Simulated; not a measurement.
Si2PN at 3 levels of theory: results, times and hardware

Si2PN (SMILES [Si-2]=[N+]1[Si]#[P+]1) has 4 atoms, and is taken here as neutral and with spin multiplicity 1. A run at the CCSD(T)/def2-TZVPP level (157 basis functions) took 33 s, on 1 thread of an Arm Neoverse V1. Every run below took under a minute.

Neighbour distances: Si–P 2.13 Å, P–N 1.77 Å, Si–N 1.63 to 1.89 Å. Single points, run with an electronic-structure code. Each one ran with 1 thread of an Arm Neoverse V1.

Method     Basis                    Energy (hartree)  Wall time  Notes
r²SCAN-D4  def2-SVP (68 functions)  −974.59036        2.0 s      no search from other starts
HF         STO-3G (32 functions)    −961.73790        0.22 s

No ratio is drawn from the two times, since the runs differ in settings.

Another geometry was used too. Neighbour distances: Si–P 2.12 Å, P–N 1.75 Å, Si–N 1.62 to 1.99 Å. Single point, computed with an electronic-structure code. Settings: def2-TZVPP (157 functions). CCSD(T) (16 frozen orbitals) took 33 s on 1 thread of an Arm Neoverse V1. Result: energy −973.63289 hartree, correlation energy −0.60452 hartree.

The CCSD(T)/def2-TZVPP run was launched with:
    dft run input.yaml --threads 1 --pin off --max-ram 2610MiB --events-out events.jsonl --progress --plain --runs-dir runs

Each time is the wall time of a single run on a host shared with other jobs, which makes it rough. The program was a development build of December 2026, and later builds may differ in speed. Unless noted, its times include a search for a lower state from other starts. Results belong to these settings; their convergence is not shown here.
